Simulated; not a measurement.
# GeSi2H5F2 at 2 levels of theory: results, times and hardware

GeSi2H5F2 (SMILES F[SiH2][Ge+]([F])[SiH3]) has 10 atoms, and is taken here with a charge of +1 and with spin multiplicity 1. A run at the r²SCAN-D4/def2-SVP level (121 basis functions) finished in 2.7 s, on 2 threads of an Arm Neoverse V2. Every run below took under ten seconds.

Neighbour distances: Ge–Si 2.54 to 2.56 Å, Ge–F 1.78 Å, Si–F 1.60 Å, Si–H 1.46 to 1.47 Å. Single points, computed with an electronic-structure code. Hardware for each run: 2 threads of an Arm Neoverse V2.

| Method | Basis | Energy (hartree) | HOMO–LUMO gap (eV) | Wall time | Notes |
| --- | --- | --- | --- | --- | --- |
| r²SCAN-D4 | def2-SVP (121 functions) | −2857.70705 | 2.85 | 2.7 s | no search from other starts |
| HF | STO-3G (51 functions) | −2821.78634 | – | 0.30 s |  |

No cost ratio is given, since the runs differ in settings.

The r²SCAN-D4/def2-SVP run was launched with `dft run input.yaml --threads 2 --pin off --max-ram 4350MiB --events-out events.jsonl --progress --plain --runs-dir runs`.

Each time is the wall time of a single run on a host shared with other jobs, which makes it rough. The times of the program are those of a development build of December 2026. Unless noted, its times include a search for a lower state from other starts. The results hold for the settings shown, and need not be converged.
